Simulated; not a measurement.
# How long does B3LYP take for C2H8O2?

C2H8O2 (SMILES CCO.O) has 12 atoms, and is taken here as neutral and with spin multiplicity 1. A geometry optimisation at the B3LYP-D4/def2-TZVPP level (236 basis functions) needed 45 s, on 4 threads of an Intel Xeon Platinum 8488C (Sapphire Rapids). Every run below took under a minute.

Neighbour distances at the start: C–O 1.43 Å, C–C 1.52 Å, O–H 0.97 to 0.99 Å, C–H 1.11 to 1.12 Å. No bond of normal length joins C2H6O and H2O, which come within 1.87 Å. Geometry optimisations, computed with an electronic-structure code.
- PBE-D4 (def2-SVP, 96 functions): 11 s on 4 threads of an Arm Neoverse N1; energy −231.01819 hartree, dipole 2.45 D
- r²SCAN-D4 (def2-TZVPP, 236 functions): 35 s on 4 threads of an Intel Xeon Platinum 8488C (Sapphire Rapids); energy −231.44939 hartree, dipole 2.07 D
- HF (6-31G*, 76 functions): 14 s on 4 threads of an Arm Neoverse N1; energy −230.09581 hartree, dipole 2.60 D
- B3LYP-D4 (def2-TZVPP, 236 functions): 45 s on 4 threads of an Intel Xeon Platinum 8488C (Sapphire Rapids); energy −231.59704 hartree, dipole 2.23 D
- PBE0-D4 (def2-TZVPP, 236 functions): 55 s on 4 threads of an Arm Neoverse V2; energy −231.31911 hartree, dipole 2.22 D

No ratio to PBE-D4/def2-SVP is drawn for r²SCAN-D4/def2-TZVPP, B3LYP-D4/def2-TZVPP or PBE0-D4/def2-TZVPP, since the runs differ in hardware and settings.

The B3LYP-D4/def2-TZVPP run was launched with `dft run input.yaml --threads 4 --pin off --max-ram 10240MiB --backend cpu --events-out ev --progress --plain --runs-dir out`.

Each time is the wall time of a single run on a shared host, where other jobs can slow it. The times of the program are those of a development build of December 2026. Unless noted, its times include a search for a lower state from other starts. The results hold for the settings shown, and need not be converged.
